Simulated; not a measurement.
# What PBE and HSE06 cost for YSi11O24

The system is a supercell of composition YSi11O24 with a charge of +1 per cell. A run at the HSE06 level (36 atoms, 1×1×1 shifted k mesh) finished in 2.2 min, on 8 threads of an Arm Neoverse V1, building on an earlier run. Every run below took under five minutes.

Cell: 36 atoms, edges of 7.454, 7.454 and 10.042 Å, angles of 70.3°, 70.3° and 71.4°, 13.36 Å³ per atom. Single points with forces, run with an electronic-structure code. Settings: a 1×1×1 shifted k mesh; spin-polarised; total moment held. Each one ran with 8 threads of an Arm Neoverse V1.

| Method | Basis | Gap (eV) | Largest force (eV/Å) | Net moment (μB) | Wall time | Notes |
| --- | --- | --- | --- | --- | --- | --- |
| PBE | PAW (an earlier set), 550 eV | 0.10 | 0.030 | 2.00 | 13 s |  |
| r²SCAN | PAW (an earlier set), 500 eV | 0.12 | 0.609 | 2.00 | 19 s |  |
| HSE06 | PAW (an earlier set), 420 eV | 0.68 | 2.455 | 2.00 | 2.2 min | started from an earlier run; also populations, field gradients and analysis of states |

No ratio to PBE is drawn for r²SCAN or HSE06, since the runs differ in settings. At one k point in this cell, the results of HSE06 may be off.

The HSE06 run was launched with `dft run input.yaml --threads 8 --pin off --max-ram 18841MiB --backend cpu --events-out ev --progress --plain --runs-dir out`.

Times are wall-clock times, each measured once on a shared host, where other jobs can slow it. The times of the program are those of a development build of December 2026. With spin, its times can include a search for a lower state. Gaps lie between the cell's highest filled and lowest empty level on the k mesh. The 1×1×1 mesh is coarse, and a denser one would cost more. Results belong to these settings; their convergence is not shown here.
